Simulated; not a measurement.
# The cost of calculations on C3H11AlFN

C3H11AlFN has 17 atoms, and is taken here with a charge of +1 and with spin multiplicity 2. A run at the LC-ωPBE/x2c-TZVPPall level (351 basis functions) took 15 s, on 4 threads of an Arm Neoverse V2. Every run below took under a minute.

Neighbour distances include: Al–F 1.69 Å, Al–N 2.05 Å, Al–C 1.97 Å, C–N 1.47 Å. Single points, computed with an electronic-structure code. Settings: unrestricted. Hardware for each run: 4 threads of an Arm Neoverse V2.

| Method | Basis | Energy (hartree) | Wall time | Notes |
| --- | --- | --- | --- | --- |
| CAM-B3LYP | def2-mTZVPP (182 functions) | −517.74768 | 5.0 s |  |
| LC-ωPBE | x2c-TZVPPall (351 functions) | −518.24453 | 15 s | also forces |

No ratio is drawn from the two times, since the runs differ in settings.

The LC-ωPBE/x2c-TZVPPall run was launched with `dft run in.yaml --threads 4 --pin off --events-out ev --progress --plain --max-ram 11315MiB`.

Each time is the wall time of a single run on a host shared with other jobs, which makes it rough. The times of the program are those of a development build of December 2026. Unless noted, its times include a search for a lower state from other starts. The results hold for the settings shown, and need not be converged.
